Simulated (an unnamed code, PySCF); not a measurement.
# Timings for SF4: PBE, MP2 and more

SF4 has 5 atoms, and is taken here with a charge of −1 and with spin multiplicity 2.

Neighbour distances: S–F 1.76 to 1.77 Å. Single points, run with the unnamed code. Settings: def2-SVP (74 functions); unrestricted. Hardware for each run: 1 thread of an Arm Neoverse V1.

| Method | Energy (hartree) | Correlation energy (hartree) | Wall time | Notes |
| --- | --- | --- | --- | --- |
| BLYP | −797.03309 | – | 2.8 s |  |
| PBE | −796.53143 | – | 2.7 s |  |
| r²SCAN | −796.87622 | – | 8.1 s |  |
| HF | −794.70063 | – | 1.5 s |  |
| B3LYP | −797.06884 | – | 3.9 s |  |
| PBE0-D4 | −796.54537 | – | 3.9 s |  |
| ωB97M-V | −796.93054 | – | 18 s |  |
| B2PLYP | −796.61599 | – | 5.4 s | 9 frozen orbitals |
| MP2 | −795.60568 | −0.90505 | 1.6 s | 9 frozen orbitals |
| RPA@PBE | −795.96715 | −1.33291 | 4.2 s | 9 frozen orbitals |
| CCSD(T) | −795.63652 | −0.93589 | 14 s | 9 frozen orbitals |

No ratio to PBE is drawn for the higher levels, because of different settings or searches for a lower state. MP2 gives 97 % of the correlation energy of CCSD(T).

Another geometry was used too. Neighbour distances: S–F 1.63 to 1.88 Å. Single points, run with PySCF 2.14.0. Settings: unrestricted; density fitting. Each one ran with 2 threads of an Intel Xeon Platinum 8259CL (Cascade Lake).

| Method | Basis | Energy (hartree) | Correlation energy (hartree) | Notes |
| --- | --- | --- | --- | --- |
| PBE-D4 | def2-TZVPPD (211 functions) | −797.24750 | – |  |
| r²SCAN-D4 | def2-TZVPPD (211 functions) | −797.58365 | – |  |
| B3LYP-D4 | def2-TZVPPD (211 functions) | −797.78745 | – |  |
| B2PLYP | def2-TZVPPD (211 functions) | −797.42833 | – | 9 frozen orbitals |
| MP2 | def2-QZVPPD (343 functions) | −796.78020 | −1.34971 | 9 frozen orbitals |
| CCSD(T) | def2-SVPD (119 functions) | −795.78248 | −1.01397 | 9 frozen orbitals |

The highest filled level lies above zero in at least one run, where the extra charge is then held only by the finite basis.

The MP2/def2-QZVPPD run was launched with `python input.py`.

Each time is the wall time of a single run on a host shared with other jobs, which makes it rough. The unnamed code was a development build of December 2026, and later builds may differ in speed. Unless noted, its times include a search for a lower state from other starts. Results belong to these settings; their convergence is not shown here.
